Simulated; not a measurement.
# Timings for C4H5BCl2O2: HF and r²SCAN

C4H5BCl2O2 (SMILES COC=C(C=O)B(Cl)Cl) has 14 atoms, and is taken here as neutral and with spin multiplicity 1. A run at the r²SCAN-D4/def2-SVP level (159 basis functions) took 2.8 s, on 4 threads of an Arm Neoverse V1. Every run below took under ten seconds.

Neighbour distances include: B–Cl 1.70 to 1.74 Å, C–O 1.20 to 1.42 Å, C–C 1.36 to 1.47 Å, B–C 1.56 Å. Single points, computed with an electronic-structure code. Hardware for each run: 4 threads of an Arm Neoverse V1.
- r²SCAN-D4 (def2-SVP, 159 functions; no search from other starts): 2.8 s; energy −1250.42015 hartree
- HF (STO-3G, 58 functions): 0.30 s; energy −1233.78543 hartree

No ratio is drawn from the two times, since the runs differ in settings.

The r²SCAN-D4/def2-SVP run was launched with `dft run input.yaml --threads 4 --pin off --max-ram 7830MiB --events-out events.jsonl --progress --plain --runs-dir runs`.

Each time is the wall time of a single run on a host shared with other jobs, which makes it rough. The program was a development build of December 2026, and later builds may differ in speed. Unless noted, its times include a search for a lower state from other starts. The results hold for the settings shown, and need not be converged.
